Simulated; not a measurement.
# The cost of calculations on CuSn3

The system is a crystal of composition CuSn3. A relaxation of cell and atoms at the r²SCAN level (4 atoms, 14×14×14 k mesh) took 4.3 min, on 4 threads of an Arm Neoverse V1.

Starting cell: 4 atoms, space group I4/mmm, edges of 5.810 Å, angles of 134.6°, 134.6° and 66.1°, 24.44 Å³ per atom. Relaxations of cell and atoms, run with an electronic-structure code. Settings: a 14×14×14 k mesh; no spin polarisation.
- PBE (plane waves to 420 eV with PAW; also fields on a grid): 12 min on 1 thread of an Arm Neoverse V1; relaxed volume 23.91 Å³/atom, no gap
- PBEsol (plane waves to 420 eV with PAW): 5.1 min on 1 thread of an Intel Xeon 6975P-C (Granite Rapids); relaxed volume 22.53 Å³/atom, no gap
- r²SCAN (plane waves to 500 eV with PAW): 4.3 min on 4 threads of an Arm Neoverse V1; relaxed volume 23.25 Å³/atom, no gap

No ratio to PBE is drawn for r²SCAN, since the runs differ in hardware and settings.

The r²SCAN run was launched with `dft run input.yaml --threads 4 --pin off --max-ram 8192MiB --backend cpu --events-out ev --progress --plain --runs-dir out`.

Times are wall-clock times, each measured once on a host shared with other jobs, which makes it rough. The program was a development build of December 2026, and later builds may differ in speed. Results belong to these settings; their convergence is not shown here.
